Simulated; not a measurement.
How long does CCSD(T) take for CHO2S?

CHO2S (SMILES O=[C+]OS) has 5 atoms, and is taken here with a charge of +1 and with spin multiplicity 1. A run at the CCSD(T)/def2-TZVPP level (149 basis functions) took 54 s, on 1 thread of an Intel Xeon at 2.5 GHz (Skylake/Cascade Lake). Every run below took under a minute.

Neighbour distances: S–O 1.85 Å, C–O 1.13 to 1.20 Å, S–H 1.36 Å. Single points, run with an electronic-structure code. Hardware for each run: 1 thread of an Intel Xeon at 2.5 GHz (Skylake/Cascade Lake).

Method   Basis                       Energy (hartree)  Correlation energy (hartree)  HOMO–LUMO gap (eV)  Wall time  Notes
PBE0     def2-TZVPD (172 functions)  −586.71990        –                             4.22                11 s       also forces
CCSD(T)  def2-TZVPP (149 functions)  −586.25757        −0.80479                      –                   54 s       8 frozen orbitals

No ratio is drawn from the two times, since the runs differ in settings.

Another geometry was used too. Neighbour distances: S–O 1.79 Å, C–O 1.12 to 1.18 Å, S–H 1.35 Å. Single point, run with an electronic-structure code. Settings: def2-SVP (65 functions); no search from other starts. r²SCAN-D4 took 2.4 s on 1 thread of an Intel Xeon at 2.5 GHz (Skylake/Cascade Lake). Result: energy −586.57511 hartree.

The CCSD(T)/def2-TZVPP run was launched with:
    dft run input.yaml --threads 1 --pin off --max-ram 2610MiB --events-out events.jsonl --progress --plain --runs-dir runs

Each time is the wall time of a single run on a shared host, where other jobs can slow it. The times of the program are those of a development build of December 2026. Unless noted, its times include a search for a lower state from other starts. Results belong to these settings; their convergence is not shown here.
